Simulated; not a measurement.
# The cost of calculations on C2H10AsIn

C2H10AsIn (SMILES [CH3][InH-]([CH3])[AsH3+]) has 14 atoms, and is taken here as neutral and with spin multiplicity 3, which need not be its ground state. A run at the PBE0/def2-SVPD level (190 basis functions) needed 92 s, on 2 threads of an Arm Neoverse V1. Every run below took under five minutes.

Neighbour distances include: In–As 2.97 Å, In–C 2.18 Å, In–H 1.75 Å, As–H 1.52 Å. Single point, run with an electronic-structure code. Settings: def2-SVPD (190 functions); unrestricted; core potential. PBE0 took 92 s on 2 threads of an Arm Neoverse V1. Result: energy −2507.29192 hartree.

Another geometry was used too. Neighbour distances include: In–As 3.11 Å, In–C 2.22 Å, In–H 1.76 Å, As–H 1.49 to 1.50 Å. Single point, computed with an electronic-structure code. Settings: def2-SVP (136 functions); unrestricted; no search from other starts; core potential. r²SCAN-D4 took 15 s on 2 threads of an Arm Neoverse V1. Result: energy −2507.68702 hartree.

The PBE0/def2-SVPD run was launched with `dft run input.yaml --threads 2 --pin off --max-ram 6090MiB --events-out events.jsonl --progress --plain --runs-dir runs`.

Each time is the wall time of a single run on a shared host, where other jobs can slow it. The times of the program are those of a development build of December 2026. Unless noted, its times include a search for a lower state from other starts. Results belong to these settings; their convergence is not shown here.
